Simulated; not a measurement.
# How long does CCSD(T) take for CH4GaNO?

CH4GaNO (SMILES N=[CH][GaH][OH]) has 8 atoms, and is taken here as neutral and with spin multiplicity 1. A run at the CCSD(T)/def2-TZVPP level (197 basis functions) needed 1.9 min, on 2 threads of an Arm Neoverse V1. Every run below took under five minutes.

Neighbour distances include: Ga–O 1.79 Å, Ga–C 1.99 Å, C–N 1.27 Å, Ga–H 1.56 Å. Single points, computed with an electronic-structure code. Hardware for each run: 2 threads of an Arm Neoverse V1.

| Method | Basis | Energy (hartree) | Correlation energy (hartree) | HOMO–LUMO gap (eV) | Dipole (D) | Wall time | Notes |
| --- | --- | --- | --- | --- | --- | --- | --- |
| LDA | def2-TZVPP (197 functions) | −2091.01780 | – | 2.71 | – | 1.4 s |  |
| revPBE-D4 | def2-TZVPP (197 functions) | −2095.23055 | – | 2.91 | – | 2.5 s |  |
| B97M-V | def2-TZVPP (197 functions) | −2095.00346 | – | 3.38 | – | 12 s |  |
| r²SCAN-D4 | def2-TZVPP (197 functions) | −2095.30386 | – | 3.27 | 0.42 | 6.0 s | also forces |
| HSE06-D4 | def2-TZVPP (197 functions) | −2094.95196 | – | 4.32 | – | 3.9 s |  |
| PBE0-D4 | def2-TZVPP (197 functions) | −2094.96112 | – | 5.09 | – | 3.5 s |  |
| ωB97X-V | def2-TZVPP (197 functions) | −2095.17117 | – | 9.53 | – | 9.0 s |  |
| B2PLYP | def2-TZVPP (197 functions) | −2094.91689 | – | – | – | 6.5 s | 12 frozen orbitals |
| MP2 | def2-QZVPP (380 functions) | −2093.99335 | −1.12423 | – | – | 27 s | 12 frozen orbitals |
| RPA@PBE | def2-TZVPP (197 functions) | −2094.05636 | −1.30193 | – | – | 8.5 s | 12 frozen orbitals |
| CCSD(T) | def2-TZVPP (197 functions) | −2093.70183 | −0.88134 | – | – | 1.9 min | 12 frozen orbitals |

On like hardware and at like settings, B2PLYP/def2-TZVPP took about 4.5 times as long as LDA/def2-TZVPP, RPA@PBE/def2-TZVPP about 5.9 times and CCSD(T)/def2-TZVPP about 78 times. No ratio to LDA/def2-TZVPP is drawn for r²SCAN-D4/def2-TZVPP or MP2/def2-QZVPP, since the runs differ in settings.

The CCSD(T)/def2-TZVPP run was launched with `dft run in.yaml --threads 2 --pin off --events-out ev --progress --plain --max-ram 4352MiB`.

Each time is the wall time of a single run on a host shared with other jobs, which makes it rough. The times of the program are those of a development build of December 2026. Unless noted, its times include a search for a lower state from other starts. Results belong to these settings; their convergence is not shown here.
